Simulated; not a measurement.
# The cost of calculations on InSiH3OBrCl

InSiH3OBrCl (SMILES [SiH3][O][In]([Cl])[Br]) has 8 atoms, and is taken here as neutral and with spin multiplicity 3, which need not be its ground state. A run at the ωB97X/ANO-RCC-VTZP level (251 basis functions) needed 3.8 min, on 4 threads of an Arm Neoverse V1. Every run below took under five minutes.

Neighbour distances include: In–Br 2.42 Å, In–Cl 2.30 Å, In–O 1.95 Å, Si–O 1.64 Å. Single point with forces, computed with an electronic-structure code. Settings: ANO-RCC-VTZP (251 functions); unrestricted. ωB97X took 3.8 min on 4 threads of an Arm Neoverse V1. Result: energy −9316.31442 hartree, dipole 5.47 D.

Another geometry was used too. Neighbour distances include: In–Br 2.47 Å, In–Cl 2.28 Å, In–O 1.96 Å, Si–O 1.62 Å. Single point, run with an electronic-structure code. Settings: def2-SVP (123 functions); unrestricted; no search from other starts; core potential. r²SCAN-D4 took 9.9 s on 2 threads of an Intel Xeon Platinum 8259CL (Cascade Lake). Result: energy −3590.36560 hartree.

The ωB97X/ANO-RCC-VTZP run was launched with `dft run in.yaml --threads 4 --pin off --events-out ev --progress --plain --max-ram 10444MiB`.

Times are wall-clock times, each measured once on a shared host, where other jobs can slow it. The program was a development build of December 2026, and later builds may differ in speed. Unless noted, its times include a search for a lower state from other starts. The results hold for the settings shown, and need not be converged.
